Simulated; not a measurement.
# Timings for C2H4AlF: r²SCAN, CCSD(T) and more

C2H4AlF has 8 atoms, and is taken here with a charge of +1 and with spin multiplicity 2. A run at the CCSD(T)/def2-SVP level (80 basis functions) finished in 13 s, on 1 thread of an Arm Neoverse V1. Every run below took under a minute.

Neighbour distances: Al–F 1.64 Å, Al–C 2.02 Å, C–C 1.48 Å, C–H 1.11 Å. Single points, run with an electronic-structure code. Settings: unrestricted. Hardware for each run: 1 thread of an Arm Neoverse V1.
- PBE0 (def2-TZVPD, 193 functions; also forces): 14 s; energy −420.39202 hartree
- MP2 (def2-TZVPP, 191 functions; 8 frozen orbitals): 7.2 s; energy −419.88746 hartree, correlation energy −0.63071 hartree
- CCSD(T) (def2-SVP, 80 functions; 8 frozen orbitals): 13 s; energy −419.49788 hartree, correlation energy −0.54524 hartree

No ratio to PBE0/def2-TZVPD is drawn for MP2/def2-TZVPP or CCSD(T)/def2-SVP, since the runs differ in settings.

Another geometry was used too. Neighbour distances: Al–F 1.62 Å, Al–C 2.02 Å, C–C 1.53 Å, C–H 1.09 Å. Single point, computed with an electronic-structure code. Settings: def2-SVP (80 functions); unrestricted; no search from other starts. r²SCAN-D4 took 3.9 s on 1 thread of an Arm Neoverse V1. Result: energy −420.27763 hartree.

The CCSD(T)/def2-SVP run was launched with `dft run input.yaml --threads 1 --pin off --max-ram 2610MiB --events-out events.jsonl --progress --plain --runs-dir runs`.

Times are wall-clock times, each measured once on a host shared with other jobs, which makes it rough. The times of the program are those of a development build of December 2026. Unless noted, its times include a search for a lower state from other starts. Results belong to these settings; their convergence is not shown here.
